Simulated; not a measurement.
# CaGa63HO96: results and run times by method

The system is a supercell of composition CaGa63HO96 with a charge of −1 per cell. A run at the HSE06 level (161 atoms, 1×1×1 k mesh) needed 2.3 min, on one NVIDIA H100 GPU and 4 threads of an AMD EPYC 7R13 (Zen 3), building on an earlier run. Every run below took under five minutes.

Cell: 161 atoms, edges of 12.456, 12.333 and 11.754 Å, angles of 90°, 103.7° and 90°, 10.90 Å³ per atom. Single points with forces, computed with an electronic-structure code. Settings: spin-polarised; total moment held. Each one ran with one NVIDIA H100 GPU and 4 threads of an AMD EPYC 7R13 (Zen 3).

| Method | Basis | k mesh | Gap (eV) | Largest force (eV/Å) | Net moment (μB) | Wall time | Notes |
| --- | --- | --- | --- | --- | --- | --- | --- |
| PBE | PAW (an earlier set), 420 eV | 2×2×2 shifted | none | 0.025 | 1.00 | 89 s | started from an earlier run; also populations, field gradients and analysis of states |
| r²SCAN | PAW (an earlier set), 500 eV | 1×1×1 | 0.03 | 0.330 | 1.00 | 14 s |  |
| HSE06 | PAW (an earlier set), 420 eV | 1×1×1 | 0.16 | 0.510 | 1.00 | 2.3 min | started from an earlier run; also populations, field gradients and analysis of states |

No ratio to PBE is drawn for r²SCAN or HSE06, since the runs differ in settings. At one k point in this cell, the results of HSE06 may be off.

Each time is the wall time of a single run on a host shared with other jobs, which makes it rough. Other jobs may have used the GPU too. The program was a development build of December 2026, and later builds may differ in speed. With spin, its times can include a search for a lower state. Gaps lie between the cell's highest filled and lowest empty level on the k mesh. The results hold for the settings shown, and need not be converged.
